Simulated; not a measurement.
Timings for Al2B7: PBE, PBE0 and more

Al2B7 has 9 atoms, and is taken here as neutral and with spin multiplicity 2. A run at the PBE0-D4/def2-TZVP level (291 basis functions) took 9.5 s, on 4 threads of an Intel Xeon Platinum 8581C (Emerald Rapids).

Neighbour distances: Al–Al 2.58 Å, Al–B 2.12 to 2.37 Å, B–B 1.56 to 1.87 Å. Single points, computed with an electronic-structure code. Settings: def2-TZVP (291 functions); unrestricted; no search from other starts. Each run used 4 threads of an Intel Xeon Platinum 8581C (Emerald Rapids).

Method   Energy (hartree)  Wall time  Notes
LDA      −654.71385        2.1 s      started from an earlier run
PBE-D4   −658.18211        3.5 s      started from an earlier run
PBE0-D4  −658.23946        9.5 s

No ratio to PBE-D4 is drawn for PBE0-D4, since the runs differ in settings.

The PBE0-D4 run was launched with:
    dft run in.yaml --threads 4 --pin off --events-out ev --progress --plain --max-ram 4787MiB

Each time is the wall time of a single run on a host shared with other jobs, which makes it rough. The times of the program are those of a development build of December 2026. Results belong to these settings; their convergence is not shown here.
